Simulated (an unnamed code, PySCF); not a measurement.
# Timings for C5H11Cl: r²SCAN and more

C5H11Cl (SMILES CC(C)(C)CCl) has 17 atoms, and is taken here as neutral and with spin multiplicity 1. An NMR calculation at the ωB97X-D/pcSseg-1 level (164 basis functions) finished in PySCF.

Neighbour distances: C–Cl 1.78 Å, C–C 1.53 Å, C–H 1.09 Å. Single points, computed with the unnamed code. Hardware for each run: 2 threads of an Arm Neoverse V2.
- r²SCAN-D4 (def2-SVP, 143 functions; no search from other starts): 3.6 s; energy −656.92349 hartree
- HF (STO-3G, 45 functions): 0.26 s; energy −648.04428 hartree

No cost ratio is given, since the runs differ in settings.

Another geometry was used too. Neighbour distances: C–Cl 1.79 Å, C–C 1.53 Å, C–H 1.10 Å. NMR calculation, run with PySCF 2.14.0 (with in-house routines). Settings: pcSseg-1 (164 functions); density fitting; ωB97X-D. Result: mean C shielding 148.4 ppm, mean H shielding 30.03 ppm, HOMO–LUMO gap 12.89 eV.

The r²SCAN-D4/def2-SVP run was launched with `dft run input.yaml --threads 2 --pin off --max-ram 4350MiB --events-out events.jsonl --progress --plain --runs-dir runs`.

Each time is the wall time of a single run on a shared host, where other jobs can slow it. The unnamed code was a development build of December 2026, and later builds may differ in speed. Unless noted, its times include a search for a lower state from other starts. Results belong to these settings; their convergence is not shown here.
